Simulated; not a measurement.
# How long does HSE06 take for GaAlP2?

The system is a crystal of composition GaAlP2. A run at the HSE06 level (4 atoms, 4×4×4 k mesh) needed 82 s, on 4 threads of an Intel Xeon at 2.5 GHz (Skylake/Cascade Lake). Every run below took under five minutes.

Cell: 4 atoms, space group R-3m, edges of 6.289 Å, angles of 33.1°, 16.47 Å³ per atom. Single points, computed with an electronic-structure code. Settings: no spin polarisation.
- PBE (plane waves to 420 eV with PAW; 6×6×6 mesh; also forces and stress): 5.6 s on 4 threads of an Intel Xeon at 2.5 GHz (Skylake/Cascade Lake); no gap, pressure 1.9 GPa, largest force 0.090 eV/Å
- r²SCAN (plane waves to 500 eV with PAW; 6×6×6 mesh; also bands on a path and Wannier functions): 6.2 s on 4 threads of an Arm Neoverse V2; no gap
- HSE06 (plane waves to 420 eV with PAW; 4×4×4 mesh; also forces and stress): 82 s on 4 threads of an Intel Xeon at 2.5 GHz (Skylake/Cascade Lake); no gap, pressure −0.1 GPa, largest force 0.034 eV/Å

No ratio to PBE is drawn for r²SCAN or HSE06, since the runs differ in hardware or settings.

The HSE06 run was launched with `dft run input.yaml --threads 4 --pin off --max-ram 3686MiB --backend cpu --events-out ev --progress --plain --runs-dir out`.

Each time is the wall time of a single run on a host shared with other jobs, which makes it rough. The program was a development build of December 2026, and later builds may differ in speed. The 4×4×4 mesh is coarse, and a denser one would cost more. The results hold for the settings shown, and need not be converged.
